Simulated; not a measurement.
# MgZnO2 at 4 levels of theory: results, times and hardware

The system is a crystal of composition MgZnO2. A run at the HSE06 level (4 atoms, 6×6×4 k mesh) took 52 s, on 2 threads of an Arm Neoverse V1. Every run below took under a minute.

Cell: 4 atoms, space group P4/mmm, edges of 2.999, 2.999 and 4.234 Å, angles of 90°, 9.52 Å³ per atom. Single points with forces and stress, run with an electronic-structure code. Settings: no spin polarisation.

| Method | Basis | k mesh | Gap (eV) | Pressure (GPa) | Wall time | Hardware | Notes |
| --- | --- | --- | --- | --- | --- | --- | --- |
| PBE | PAW, 420 eV | 6×6×4 | 1.66 | 6.7 | 1.1 s | 4 threads, Arm Neoverse N1 |  |
| r²SCAN | PAW, 500 eV | 8×8×6 | 2.34 | 0.0 | 6.0 s | 2 threads, Arm Neoverse V1 | also bands on a path and fields on a grid |
| HSE06 | PAW, 420 eV | 6×6×4 | 3.50 | 0.2 | 52 s | 2 threads, Arm Neoverse V1 | also bands on a path |
| PBE0 | PAW, 420 eV | 6×6×4 | 4.21 | 0.2 | 55 s | 2 threads, Arm Neoverse V1 | also bands on a path |

No ratio to PBE is drawn for r²SCAN, HSE06 or PBE0, since the runs differ in hardware and settings. From PBE to HSE06 the gap goes from 1.66 to 3.50 eV.

Starting cell: 4 atoms, space group P4/mmm, edges of 3.039, 3.039 and 4.288 Å, angles of 90°, 9.90 Å³ per atom. Relaxation of cell and atoms, computed with an electronic-structure code. Further output: fields on a grid. Settings: plane waves to 500 eV with PAW; an 8×8×6 k mesh; no spin polarisation. r²SCAN took 19 s on 2 threads of an Arm Neoverse V1. Result: relaxed volume 9.52 Å³/atom, gap 2.34 eV.

The HSE06 run was launched with `dft run input.yaml --threads 2 --pin off --max-ram 2211MiB --backend cpu --events-out ev --progress --plain --runs-dir out`.

Times are wall-clock times, each measured once on a shared host, where other jobs can slow it. The times of the program are those of a development build of December 2026. Gaps are read on the k mesh, which can miss the band edges. The results hold for the settings shown, and need not be converged.
